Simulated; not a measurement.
# The cost of calculations on Ag2O

Ag2O has 3 atoms, and is taken here as neutral and with spin multiplicity 5, which need not be its ground state. A run at the RPA@PBE/def2-TZVP level (111 basis functions) finished in 3.7 s, on 4 threads of an Arm Neoverse V1, building on an earlier run.

Neighbour distances: Ag–O 2.19 Å. Single points, computed with an electronic-structure code. Settings: unrestricted; no search from other starts. Hardware for each run: 4 threads of an Arm Neoverse V1.

| Method | Basis | Energy (hartree) | Correlation energy (hartree) | Wall time | Notes |
| --- | --- | --- | --- | --- | --- |
| PBE-D4 | def2-TZVP (111 functions) | −369.00935 | – | 3.0 s | core potential; started from an earlier run |
| revPBE-D4 | def2-TZVP (111 functions) | −369.16171 | – | 3.1 s | core potential; started from an earlier run |
| r²SCAN-D4 | def2-TZVP (111 functions) | −369.11778 | – | 8.0 s | core potential; started from an earlier run |
| HF | STO-3G (59 functions) | −10366.93636 | – | 6.0 s |  |
| BHLYP-D4 | def2-TZVP (111 functions) | −368.81297 | – | 4.0 s | core potential; started from an earlier run |
| r²SCANh-D4 | def2-TZVP (111 functions) | −369.07336 | – | 8.5 s | core potential; started from an earlier run |
| ωB97X-V | def2-TZVP (111 functions) | −368.93334 | – | 16 s | core potential; started from an earlier run |
| B2PLYP | def2-TZVP (111 functions) | −368.69266 | – | 3.4 s | 1 frozen orbital; core potential; started from an earlier run |
| RPA@PBE | def2-TZVP (111 functions) | −368.46938 | −1.62435 | 3.7 s | 1 frozen orbital; core potential; started from an earlier run |

No ratio to PBE-D4/def2-TZVP is drawn for the higher levels, because of a start from an earlier run.

The RPA@PBE/def2-TZVP run was launched with `dft run in.yaml --threads 4 --pin off --events-out ev --progress --plain --max-ram 3916MiB`.

Each time is the wall time of a single run on a host shared with other jobs, which makes it rough. The times of the program are those of a development build of December 2026. The results hold for the settings shown, and need not be converged.
